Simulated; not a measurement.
# Timings for CH5NSSe: BLYP, CCSD(T) and more

CH5NSSe (SMILES NC(S)[SeH]) has 9 atoms, and is taken here as neutral and with spin multiplicity 1. A run at the CCSD(T)/def2-TZVPP level (222 basis functions) finished in 86 s, on 4 threads of an Arm Neoverse V2.

Neighbour distances include: C–Se 2.00 Å, C–S 1.81 Å, C–N 1.42 Å, Se–H 1.47 Å. Single points, computed with an electronic-structure code. Each one ran with 4 threads of an Arm Neoverse V2.

| Method | Basis | Energy (hartree) | Correlation energy (hartree) | HOMO–LUMO gap (eV) | Dipole (D) | Wall time | Notes |
| --- | --- | --- | --- | --- | --- | --- | --- |
| BLYP-D4 | def2-TZVPP (222 functions) | −2895.66116 | – | 3.89 | – | 1.5 s |  |
| revPBE-D4 | def2-TZVPP (222 functions) | −2895.37825 | – | 3.97 | – | 1.5 s |  |
| B97M-V | def2-TZVPP (222 functions) | −2895.10184 | – | 4.50 | – | 6.0 s |  |
| r²SCAN-D4 | def2-TZVPP (222 functions) | −2895.56026 | – | 4.41 | 1.11 | 3.6 s | also forces |
| HSE06-D4 | def2-TZVPP (222 functions) | −2895.11486 | – | 5.26 | – | 2.5 s |  |
| LC-ωPBE | def2-TZVPP (222 functions) | −2895.15073 | – | 11.00 | – | 1.9 s |  |
| PBE0-D4 | def2-TZVPP (222 functions) | −2895.12483 | – | 6.04 | – | 2.1 s |  |
| PBE-QIDH | def2-TZVPP (222 functions) | −2894.70180 | – | – | – | 3.8 s | 16 frozen orbitals |
| MP2 | def2-QZVPP (423 functions) | −2893.88890 | −1.19172 | – | – | 15 s | 16 frozen orbitals |
| RPA@PBE | def2-TZVPP (222 functions) | −2893.93183 | −1.35251 | – | – | 3.2 s | 16 frozen orbitals |
| CCSD(T) | def2-TZVPP (222 functions) | −2893.55274 | −0.91890 | – | – | 86 s | 16 frozen orbitals |

With matching settings and hardware, PBE-QIDH/def2-TZVPP took about 2.5 times as long as BLYP-D4/def2-TZVPP, RPA@PBE/def2-TZVPP about 2.1 times and CCSD(T)/def2-TZVPP about 57 times. No ratio to BLYP-D4/def2-TZVPP is drawn for r²SCAN-D4/def2-TZVPP or MP2/def2-QZVPP, since the runs differ in settings.

The CCSD(T)/def2-TZVPP run was launched with `dft run in.yaml --threads 4 --pin off --events-out ev --progress --plain --max-ram 10444MiB`.

Each time is the wall time of a single run on a shared host, where other jobs can slow it. The times of the program are those of a development build of December 2026. Unless noted, its times include a search for a lower state from other starts. Results belong to these settings; their convergence is not shown here.
